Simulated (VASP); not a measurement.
The cost of calculations on BaReH9

The system is a periodic cell of composition BaReH9. A run at the r²SCAN level (33 atoms, 5×5×4 k mesh) finished in 28 min in VASP, with 1 MPI rank on an AMD EPYC 9R45 (Zen 5).

Cell: 33 atoms, space group P3, edges of 7.170, 7.170 and 7.483 Å, angles of 90°, 90° and 120°, 10.10 Å³ per atom. Single points with forces, stress and field gradients, run with VASP 6.6.1. Settings: plane waves to 520 eV with PAW (Ba_sv, H, Re); a 5×5×4 k mesh.

Method   Gap (eV)  Pressure (GPa)  Largest force (eV/Å)  Wall time  Hardware                                              Notes
PBE+SOC  –         −0.5            0.146                 11 min     1 × NVIDIA H100 + 4 MPI ranks, AMD EPYC 7R13 (Zen 3)  noncollinear spin; also populations
r²SCAN   3.66      −2.1            0.314                 28 min     1 MPI rank, AMD EPYC 9R45 (Zen 5)                     no spin polarisation

No ratio is drawn from the two times, since the runs differ in hardware and settings. The time of r²SCAN includes a first step with PBE, which took 6.1 min. A busy host probably lengthened the runs of PBE+SOC and r²SCAN.

Each step of the r²SCAN run was launched with:
    mpirun -np 1 vasp_std > vasp.out

Each time is the wall time of a single run on a shared host, where other jobs can slow it. Other jobs may have used the GPU too. Gaps are read on the k mesh, which can miss the band edges. Results belong to these settings; their convergence is not shown here.
